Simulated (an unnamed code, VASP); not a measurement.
# VCuO2 at 2 levels of theory: results, times and hardware

The system is a crystal of composition VCuO2. A run at the r²SCAN level (8 atoms, 13×13×3 k mesh) took 89 s in the unnamed code, on 1 thread of an Intel Xeon 6975P-C (Granite Rapids), building on an earlier run.

Cell: 8 atoms, space group P6_3/mmc, edges of 3.064, 3.064 and 11.559 Å, angles of 90°, 90° and 120°, 11.75 Å³ per atom. Single point with forces, stress, bands on a path, DOS, Bader charges, populations and fields on a grid, run with the unnamed code. Settings: plane waves to 500 eV with PAW; a 13×13×3 k mesh; no spin polarisation; started from an earlier run. r²SCAN took 89 s on 1 thread of an Intel Xeon 6975P-C (Granite Rapids). Result: no gap, pressure −13.3 GPa, largest force 0.090 eV/Å.

Another cell: 8 atoms, space group P6_3/mmc, edges of 2.844, 2.844 and 11.373 Å, angles of 90°, 90° and 120°, 9.96 Å³ per atom. Single point with forces, stress and populations, run with VASP 6.6.1. Settings: plane waves to 600 eV with PAW (Cu, O, V_sv); a 9×9×2 k mesh; spin-polarised; PBE+U (U = 1 eV on Cu, 1.87 eV on V). Result: no gap, pressure 36.7 GPa, largest force 3.489 eV/Å, net moment 4.00 μB.

The forces show that the atoms are well away from equilibrium.

The r²SCAN run was launched with `dft run input.yaml --threads 1 --pin off --max-ram 2560MiB --backend cpu --events-out ev --progress --plain --runs-dir out`.

Each time is the wall time of a single run on a host shared with other jobs, which makes it rough. The unnamed code was a development build of December 2026, and later builds may differ in speed. Results belong to these settings; their convergence is not shown here.
